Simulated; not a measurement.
# Timings for C4H4N2O3: HF and r²SCAN

C4H4N2O3 (SMILES COc1noc(C=O)n1) has 13 atoms, and is taken here as neutral and with spin multiplicity 1. A run at the r²SCAN-D4/def2-SVP level (146 basis functions) finished in 2.0 s, on 4 threads of an Arm Neoverse V1. Every run below took under ten seconds.

Neighbour distances include: N–O 1.35 Å, C–O 1.20 to 1.42 Å, C–N 1.31 to 1.36 Å, C–C 1.47 Å. Single points, run with an electronic-structure code. Hardware for each run: 4 threads of an Arm Neoverse V1.

| Method | Basis | Energy (hartree) | Wall time | Notes |
| --- | --- | --- | --- | --- |
| r²SCAN-D4 | def2-SVP (146 functions) | −489.31101 | 2.0 s | no search from other starts |
| HF | STO-3G (49 functions) | −480.89159 | 0.22 s |  |

No cost ratio is given, since the runs differ in settings.

The r²SCAN-D4/def2-SVP run was launched with `dft run input.yaml --threads 4 --pin off --max-ram 7830MiB --events-out events.jsonl --progress --plain --runs-dir runs`.

Each time is the wall time of a single run on a shared host, where other jobs can slow it. The program was a development build of December 2026, and later builds may differ in speed. Unless noted, its times include a search for a lower state from other starts. The results hold for the settings shown, and need not be converged.
